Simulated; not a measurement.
Timings for C4H14Cl4N2Zr: PBE, MP2 and more

C4H14Cl4N2Zr has 25 atoms, and is taken here as neutral and with spin multiplicity 1. A run at the MP2/def2-SVP level (257 basis functions) finished in 21 s, on 6 threads of an Intel Xeon at 2.5 GHz, building on an earlier run. Every run below took under a minute.

Neighbour distances include: Zr–Cl 2.37 to 2.44 Å, Zr–N 2.49 Å, C–N 1.47 to 1.48 Å, N–H 1.02 to 1.03 Å. Single points, run with an electronic-structure code. Settings: no search from other starts. Each run used 6 threads of an Intel Xeon at 2.5 GHz.

Method     Basis                      Energy (hartree)  Correlation energy (hartree)  HOMO–LUMO gap (eV)  Dipole (D)  Wall time  Notes
BLYP-D4    def2-TZVP (458 functions)  −2158.59509       –                             4.24                –           16 s       core potential; started from an earlier run
PBE-D4     def2-TZVP (458 functions)  −2157.64541       –                             4.29                –           14 s       core potential; started from an earlier run
r²SCAN-D4  def2-TZVP (458 functions)  −2158.48039       –                             4.73                7.85        30 s       core potential; started from an earlier run; also forces
HF         STO-3G (107 functions)     −5587.37369       –                             13.97               –           3.0 s
BHLYP-D4   def2-TZVP (458 functions)  −2158.49873       –                             8.58                –           41 s       core potential; started from an earlier run
PBE0-D4    def2-TZVP (458 functions)  −2157.80413       –                             6.41                –           40 s       core potential; started from an earlier run
MP2        def2-SVP (257 functions)   −2154.37511       −1.73710                      –                   –           21 s       26 frozen orbitals; core potential; started from an earlier run

No ratio to PBE-D4/def2-TZVP is drawn for the higher levels, because of different settings or a start from an earlier run.

The MP2/def2-SVP run was launched with:
    dft run in.yaml --threads 6 --pin off --events-out ev --progress --plain --max-ram 7833MiB

Times are wall-clock times, each measured once on a shared host, where other jobs can slow it. The times of the program are those of a development build of December 2026. The results hold for the settings shown, and need not be converged.
